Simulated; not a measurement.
# What r²SCAN and CCSD(T) cost for CH2AlFO

CH2AlFO (SMILES FC[O][Al]) has 6 atoms, and is taken here as neutral and with spin multiplicity 1. A run at the CCSD(T)/def2-TZVPP level (163 basis functions) took 35 s, on 2 threads of an Intel Xeon at 2.5 GHz (Skylake/Cascade Lake). Every run below took under a minute.

Neighbour distances: Al–O 1.66 Å, C–F 1.37 Å, C–O 1.36 Å, C–H 1.10 Å. Single points, run with an electronic-structure code. Hardware for each run: 2 threads of an Intel Xeon at 2.5 GHz (Skylake/Cascade Lake).

| Method | Basis | Energy (hartree) | Wall time | Notes |
| --- | --- | --- | --- | --- |
| r²SCAN-D4 | def2-SVP (70 functions) | −456.45545 | 2.0 s | no search from other starts |
| HF | STO-3G (26 functions) | −449.45520 | 0.33 s |  |

No ratio is drawn from the two times, since the runs differ in settings.

Another geometry was used too. Neighbour distances: Al–O 1.71 Å, C–F 1.37 Å, C–O 1.35 Å, C–H 1.11 Å. Single point, run with an electronic-structure code. Settings: def2-TZVPP (163 functions). CCSD(T) (8 frozen orbitals) took 35 s on 2 threads of an Intel Xeon at 2.5 GHz (Skylake/Cascade Lake). Result: energy −456.13986 hartree, correlation energy −0.74959 hartree.

The CCSD(T)/def2-TZVPP run was launched with `dft run input.yaml --threads 2 --pin off --max-ram 4350MiB --events-out events.jsonl --progress --plain --runs-dir runs`.

Each time is the wall time of a single run on a host shared with other jobs, which makes it rough. The times of the program are those of a development build of December 2026. Unless noted, its times include a search for a lower state from other starts. The results hold for the settings shown, and need not be converged.
